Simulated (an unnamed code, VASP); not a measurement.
# How long does G₀W₀@PBE take for ScHO2?

The system is a crystal of composition ScHO2. A run at the G₀W₀@PBE level (4 atoms, 6×6×6 k mesh) took 12 min in the unnamed code, on 2 threads of an AMD EPYC 7R43 (Zen 3).

Cell: 4 atoms, space group R-3m, edges of 4.840 Å, angles of 38.6°, 9.94 Å³ per atom. Single points, computed with the unnamed code. Settings: no spin polarisation.

| Method | Basis | k mesh | Gap (eV) | Pressure (GPa) | Largest force (eV/Å) | Wall time | Hardware | Notes |
| --- | --- | --- | --- | --- | --- | --- | --- | --- |
| PBE | PAW, 420 eV | 10×10×10 | 4.06 | 4.3 | 0.014 | 2.3 s | 2 threads, AMD EPYC 7R43 (Zen 3) | also forces, stress and bands on a path |
| r²SCAN | PAW, 500 eV | 10×10×10 | 4.55 | 1.0 | 0.014 | 4.4 s | 2 threads, AMD EPYC 7R43 (Zen 3) | also forces, stress and bands on a path |
| HF | PAW, 420 eV | 6×6×6 | 14.99 | 4.1 | 0.417 | 98 s | 2 threads, AMD EPYC 7R43 (Zen 3) | also forces, stress and bands on a path |
| HSE06 | PAW, 420 eV | 6×6×6 | 5.87 | 0.3 | 0.002 | 82 s | 2 threads, AMD EPYC 7R43 (Zen 3) | also forces, stress and bands on a path |
| PBE0 | PAW, 420 eV | 6×6×6 | 6.64 | 0.3 | 0.003 | 77 s | 2 threads, AMD EPYC 7R43 (Zen 3) | also forces, stress and bands on a path |
| G₀W₀@HSE06 | PAW, 420 eV | 6×6×6 | 7.13 | – | – | 8.5 min | 2 threads, Arm Neoverse V1 | 149 empty bands; screening to 140 eV; contour deformation |
| G₀W₀@LDA | PAW, 420 eV | 6×6×6 | 6.45 | – | – | 4.8 min | 2 threads, Arm Neoverse V1 | 149 empty bands; screening to 140 eV; contour deformation |
| G₀W₀@PBE | PAW, 420 eV | 6×6×6 | 6.53 | – | – | 12 min | 2 threads, AMD EPYC 7R43 (Zen 3) | 294 empty bands; screening to 220 eV; contour deformation |

With matching settings and hardware, PBE0 took about 0.79 times as long as HF. A ratio under one can come from fewer iterations or a quieter host. No ratio to HF is drawn for G₀W₀@HSE06, G₀W₀@LDA or G₀W₀@PBE, since the runs differ in hardware or settings. The 7.13 eV of G₀W₀@HSE06 is a quasiparticle gap; its starting point has 5.87 eV.

Another cell: 4 atoms, space group R-3m, edges of 4.764 Å, angles of 38.7°, 9.50 Å³ per atom. Single point, run with the unnamed code. Settings: plane waves to 1240 eV with norm-conserving potentials; a 4×4×4 k mesh; no spin polarisation. RPA@PBE (response to 360 eV, extrapolated) took 7.8 min on one NVIDIA H100 GPU and 2 threads of an AMD EPYC 7R13 (Zen 3). Result: correlation energy −11.070 eV/atom.

Starting cell: 4 atoms, space group R-3m, edges of 4.900 Å, angles of 38.5°, 10.25 Å³ per atom. Relaxations of cell and atoms, computed with VASP 6.6.1. Settings: plane waves to 600 eV with PAW (H, O, Sc_sv); a 9×9×9 k mesh; no spin polarisation.

| Method | Relaxed volume (Å³/atom) | Gap (eV) |
| --- | --- | --- |
| PBE-D3(BJ) | 10.06 | 4.01 |
| r²SCAN | 10.06 | 4.53 |

The gap is 0.52 eV wider with r²SCAN than with PBE-D3(BJ).

The G₀W₀@PBE run was launched with `dft run input.yaml --threads 2 --pin off --max-ram 2211MiB --backend cpu --events-out ev --progress --plain --runs-dir out`.

Each time is the wall time of a single run on a shared host, where other jobs can slow it. Other jobs may have used the GPU too. The unnamed code was a development build of December 2026, and later builds may differ in speed. Gaps are read on the k mesh, which can miss the band edges. The results hold for the settings shown, and need not be converged.
